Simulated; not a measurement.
# AlSiAsH2 at 2 levels of theory: results, times and hardware

AlSiAsH2 has 5 atoms, and is taken here as neutral and with spin multiplicity 1. A run at the CCSD(T)/def2-TZVPP level (160 basis functions) took 21 s, on 1 thread of an Intel Xeon 6975P-C (Granite Rapids). Every run below took under a minute.

Neighbour distances include: Si–As 2.35 Å, Al–As 2.32 Å, Al–Si 2.63 Å, Si–H 1.72 Å. Single points, run with an electronic-structure code. Hardware for each run: 1 thread of an Intel Xeon 6975P-C (Granite Rapids).

| Method | Basis | Energy (hartree) | Correlation energy (hartree) | HOMO–LUMO gap (eV) | Dipole (D) | Wall time | Notes |
| --- | --- | --- | --- | --- | --- | --- | --- |
| PBE0 | def2-TZVPD (158 functions) | −2768.49689 | – | 4.04 | 1.65 | 5.1 s | also forces |
| CCSD(T) | def2-TZVPP (160 functions) | −2766.70315 | −0.49509 | – | – | 21 s | 19 frozen orbitals |

No ratio is drawn from the two times, since the runs differ in settings.

The CCSD(T)/def2-TZVPP run was launched with `dft run input.yaml --threads 1 --pin off --max-ram 2610MiB --events-out events.jsonl --progress --plain --runs-dir runs`.

Times are wall-clock times, each measured once on a shared host, where other jobs can slow it. The program was a development build of December 2026, and later builds may differ in speed. Unless noted, its times include a search for a lower state from other starts. The results hold for the settings shown, and need not be converged.
